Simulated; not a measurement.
# What r²SCAN and CCSD(T) cost for C5H4N2S2

C5H4N2S2 (SMILES C#Cc1nc(SC)ns1) has 13 atoms, and is taken here as neutral and with spin multiplicity 1. A run at the CCSD(T)/def2-SVP level (154 basis functions) finished in 48 s, on 4 threads of an Arm Neoverse V1. Every run below took under a minute.

Neighbour distances include: N–S 1.66 Å, C–S 1.75 to 1.81 Å, C–N 1.31 to 1.37 Å, C–C 1.22 to 1.41 Å. Single points, run with an electronic-structure code. Each run used 4 threads of an Arm Neoverse V1.
- MP2 (def2-TZVPP, 357 functions; 17 frozen orbitals): 14 s; energy −1097.19762 hartree, correlation energy −1.52571 hartree
- CCSD(T) (def2-SVP, 154 functions; 17 frozen orbitals): 48 s; energy −1096.37613 hartree, correlation energy −1.33444 hartree

No ratio is drawn from the two times, since the runs differ in settings.

Another geometry was used too. Neighbour distances include: N–S 1.63 Å, C–S 1.73 to 1.82 Å, C–N 1.29 to 1.35 Å, C–C 1.20 to 1.39 Å. Single point, run with an electronic-structure code. Settings: def2-SVP (154 functions); no search from other starts. r²SCAN-D4 took 2.5 s on 4 threads of an Arm Neoverse V1. Result: energy −1098.04911 hartree.

The CCSD(T)/def2-SVP run was launched with `dft run input.yaml --threads 4 --pin off --max-ram 7830MiB --events-out events.jsonl --progress --plain --runs-dir runs`.

Each time is the wall time of a single run on a shared host, where other jobs can slow it. The times of the program are those of a development build of December 2026. Unless noted, its times include a search for a lower state from other starts. Results belong to these settings; their convergence is not shown here.
